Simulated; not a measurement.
# What PBEsol and r²SCAN cost for AlB3N4

The system is a crystal of composition AlB3N4. A relaxation of cell and atoms at the r²SCAN level (8 atoms, 6×8×6 k mesh) took 1.8 min, on 2 threads of an Intel Xeon at 2.5 GHz (Skylake/Cascade Lake). Every run below took under five minutes.

Starting cell: 8 atoms, space group Pm, edges of 4.403, 2.685 and 4.729 Å, angles of 90°, 89.6° and 90°, 6.99 Å³ per atom. Relaxation of cell and atoms, run with an electronic-structure code. Settings: plane waves to 500 eV with PAW; a 6×8×6 k mesh; no spin polarisation. r²SCAN took 1.8 min on 2 threads of an Intel Xeon at 2.5 GHz (Skylake/Cascade Lake). Result: relaxed volume 6.99 Å³/atom, gap 5.23 eV.

Starting cell: 8 atoms, space group Pm, edges of 4.653, 2.864 and 4.958 Å, angles of 90°, 8.26 Å³ per atom. Relaxation of cell and atoms, computed with an electronic-structure code. Settings: plane waves to 420 eV with PAW; a 4×8×4 k mesh; no spin polarisation. PBEsol took 14 s on 2 threads of an AMD EPYC 9R45 (Zen 5). Result: relaxed volume 6.97 Å³/atom, gap 4.38 eV.

The r²SCAN run was launched with `dft run input.yaml --threads 2 --pin off --max-ram 5120MiB --backend cpu --events-out ev --progress --plain --runs-dir out`.

Each time is the wall time of a single run on a host shared with other jobs, which makes it rough. The times of the program are those of a development build of December 2026. Gaps are read on the k mesh, which can miss the band edges. The results hold for the settings shown, and need not be converged.
